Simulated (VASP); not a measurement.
# Timings for WMoSeS3: PBEsol, HSE06 and more

The system is an interface cell of composition WMoSeS3. A run at the HSE06 level (6 atoms, 6×6×1 k mesh) needed 52 min in VASP, with 1 MPI rank on an Intel Xeon.

Cell: 6 atoms, edges of 3.203, 3.203 and 24.540 Å, angles of 90°, 90° and 120°. Single points with forces and stress, run with VASP 6.6.1. Settings: no spin polarisation.

| Method | Basis | k mesh | Gap (eV) | Largest force (eV/Å) | Wall time | Hardware | Notes |
| --- | --- | --- | --- | --- | --- | --- | --- |
| PBEsol | PAW (Mo_sv, S, Se, W_sv), 400 eV | 12×12×1 | 1.09 | 0.164 | 3.2 min | 1 MPI rank, Intel Xeon | also fields on a grid |
| r²SCAN+rVV10 | PAW (Mo_sv, S, Se, W_sv), 440 eV | 12×12×1 | 1.16 | 0.073 | 11 min | 1 MPI rank, Intel Xeon Platinum 8375C (Ice Lake) | also fields on a grid |
| HSE06 | PAW (Mo_sv, S, Se, W_sv), 400 eV | 6×6×1 | 1.57 | 0.406 | 52 min | 1 MPI rank, Intel Xeon |  |

No ratio to PBEsol is drawn for r²SCAN+rVV10 or HSE06, since the runs differ in hardware or settings. The times of r²SCAN+rVV10 and HSE06 include a first step with PBE, which took 2.1 min and 64 s.

Each step of the HSE06 run was launched with `mpirun -np 1 vasp_std > vasp.out`.

Each time is the wall time of a single run on a shared host, where other jobs can slow it. Gaps lie between the cell's highest filled and lowest empty level on the k mesh. The results hold for the settings shown, and need not be converged.
